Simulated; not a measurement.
# What r²SCAN and CCSD(T) cost for C6H3BN2

C6H3BN2 (SMILES N#CB1C=CC(C#N)=C1) has 12 atoms, and is taken here as neutral and with spin multiplicity 1. A run at the CCSD(T)/def2-SVP level (141 basis functions) finished in 35 s, on 2 threads of an Intel Xeon Platinum 8375C (Ice Lake). Every run below took under a minute.

Neighbour distances: C–N 1.16 Å, C–C 1.35 to 1.53 Å, B–C 1.53 to 1.58 Å, C–H 1.09 Å. Single points, run with an electronic-structure code. Hardware for each run: 2 threads of an Intel Xeon Platinum 8375C (Ice Lake).

| Method | Basis | Energy (hartree) | Correlation energy (hartree) | Wall time | Notes |
| --- | --- | --- | --- | --- | --- |
| MP2 | def2-TZVPP (321 functions) | −363.98224 | −1.36439 | 14 s | 9 frozen orbitals |
| CCSD(T) | def2-SVP (141 functions) | −363.43164 | −1.22290 | 35 s | 9 frozen orbitals |

No ratio is drawn from the two times, since the runs differ in settings.

Another geometry was used too. Neighbour distances: C–N 1.15 Å, C–C 1.34 to 1.50 Å, B–C 1.51 to 1.58 Å, C–H 1.08 Å. Single point, computed with an electronic-structure code. Settings: def2-SVP (141 functions); no search from other starts. r²SCAN-D4 took 2.6 s on 2 threads of an Intel Xeon Platinum 8375C (Ice Lake). Result: energy −364.22983 hartree, HOMO–LUMO gap 1.67 eV.

The CCSD(T)/def2-SVP run was launched with `dft run input.yaml --threads 2 --pin off --max-ram 5220MiB --events-out events.jsonl --progress --plain --runs-dir runs`.

Each time is the wall time of a single run on a shared host, where other jobs can slow it. The times of the program are those of a development build of December 2026. Unless noted, its times include a search for a lower state from other starts. The results hold for the settings shown, and need not be converged.
